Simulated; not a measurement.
The cost of calculations on Sn4O6

Sn4O6 has 10 atoms, and is taken here with a charge of +1 and with spin multiplicity 2. A run at the MP2/def2-SVP level (188 basis functions) took 15 s, on 4 threads of an Intel Xeon at 2.6 GHz, building on an earlier run.

Neighbour distances: Sn–Sn 3.29 to 3.42 Å, Sn–O 2.13 to 2.35 Å, O–O 1.32 to 1.48 Å. Single points, computed with an electronic-structure code. Settings: unrestricted; no search from other starts. Each run used 4 threads of an Intel Xeon at 2.6 GHz.

Method     Basis                      Energy (hartree)  Correlation energy (hartree)  Wall time  Notes
BLYP-D4    def2-TZVP (386 functions)  −1308.47184       –                             17 s       core potential; started from an earlier run
PBE-D4     def2-TZVP (386 functions)  −1308.21622       –                             19 s       core potential; started from an earlier run; also forces
r²SCAN-D4  def2-TZVP (386 functions)  −1308.74441       –                             31 s       core potential; started from an earlier run
HF         STO-3G (138 functions)     −24296.28080      –                             24 s
PBE0-D4    def2-TZVP (386 functions)  −1308.17090       –                             50 s       core potential; started from an earlier run
PBE-QIDH   def2-TZVP (386 functions)  −1307.27819       –                             92 s       22 frozen orbitals; core potential; started from an earlier run
MP2        def2-SVP (188 functions)   −1303.47434       −1.46737                      15 s       22 frozen orbitals; core potential; started from an earlier run

No ratio to PBE-D4/def2-TZVP is drawn for the higher levels, since the runs differ in settings.

The MP2/def2-SVP run was launched with:
    dft run in.yaml --threads 4 --pin off --events-out ev --progress --plain --max-ram 6963MiB

Times are wall-clock times, each measured once on a shared host, where other jobs can slow it. The program was a development build of December 2026, and later builds may differ in speed. Results belong to these settings; their convergence is not shown here.
